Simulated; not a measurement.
# How long does r²SCAN take for BaAl2?

The system is a crystal of composition BaAl2. A relaxation of cell and atoms at the r²SCAN level (6 atoms, 8×8×8 k mesh) needed 33 s, on 1 thread of an Arm Neoverse V2. Every run below took under a minute.

Starting cell: 6 atoms, space group Fd-3m, edges of 6.032 Å, angles of 60°, 25.86 Å³ per atom. Relaxations of cell and atoms, computed with an electronic-structure code. Settings: an 8×8×8 k mesh; no spin polarisation. Hardware for each run: 1 thread of an Arm Neoverse V2.
- PBE (plane waves to 420 eV with PAW): 19 s; relaxed volume 25.70 Å³/atom, no gap
- r²SCAN (plane waves to 500 eV with PAW): 33 s; relaxed volume 25.68 Å³/atom, no gap

No ratio is drawn from the two times, since the runs differ in settings.

The r²SCAN run was launched with `dft run input.yaml --threads 1 --pin off --max-ram 3072MiB --backend cpu --events-out ev --progress --plain --runs-dir out`.

Times are wall-clock times, each measured once on a host shared with other jobs, which makes it rough. The program was a development build of December 2026, and later builds may differ in speed. The results hold for the settings shown, and need not be converged.
